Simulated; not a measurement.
# How long does r²SCAN take for CH7KN2Si?

CH7KN2Si has 12 atoms, and is taken here as neutral and with spin multiplicity 1. A run at the r²SCAN-D4/def2-SVP level (119 basis functions) took 2.4 s, on 2 threads of an Intel Xeon at 2.7 GHz.

Neighbour distances include: Si–C 1.87 Å, N–N 1.33 Å, C–N 1.27 Å, K–H 1.80 Å. No bond of normal length joins CH6N2Si and KH, which come within 2.60 Å. Single points, run with an electronic-structure code. Each one ran with 2 threads of an Intel Xeon at 2.7 GHz.

| Method | Basis | Energy (hartree) | Wall time | Notes |
| --- | --- | --- | --- | --- |
| r²SCAN-D4 | def2-SVP (119 functions) | −1040.68187 | 2.4 s | no search from other starts |
| HF | STO-3G (44 functions) | −1027.47013 | 0.33 s |  |

No ratio is drawn from the two times, since the runs differ in settings.

The r²SCAN-D4/def2-SVP run was launched with `dft run input.yaml --threads 2 --pin off --max-ram 4350MiB --events-out events.jsonl --progress --plain --runs-dir runs`.

Times are wall-clock times, each measured once on a host shared with other jobs, which makes it rough. The program was a development build of December 2026, and later builds may differ in speed. Unless noted, its times include a search for a lower state from other starts. The results hold for the settings shown, and need not be converged.
